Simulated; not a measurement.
The cost of calculations on B12P12H32

B12P12H32 has 56 atoms, and is taken here with a charge of +1 and with spin multiplicity 2. A run at the PBE0-D4/def2-SVP level (544 basis functions) finished in 9.5 s, on one NVIDIA H100 GPU and 2 threads of an AMD EPYC 7R13 (Zen 3).

Neighbour distances: B–P 1.94 to 1.99 Å, P–H 1.41 to 1.43 Å, B–H 1.21 to 1.23 Å. Single points, computed with an electronic-structure code. Settings: def2-SVP (544 functions); unrestricted; no search from other starts; density fitting. Each run used one NVIDIA H100 GPU and 2 threads of an AMD EPYC 7R13 (Zen 3).

Method   Energy (hartree)  Wall time  Notes
PBE-D4   −4410.02195       8.0 s      started from an earlier run
PBE0-D4  −4410.50136       9.5 s

No ratio is drawn from the two times, since the runs differ in settings.

The PBE0-D4 run was launched with:
    dft run in.yaml --threads 2 --pin off --events-out ev --progress --plain --max-ram 32768MiB --backend cuda --devices 0, --max-vram 18GiB

Times are wall-clock times, each measured once on a host shared with other jobs, which makes it rough. Other jobs may have used the GPU too. The program was a development build of December 2026, and later builds may differ in speed. The results hold for the settings shown, and need not be converged.
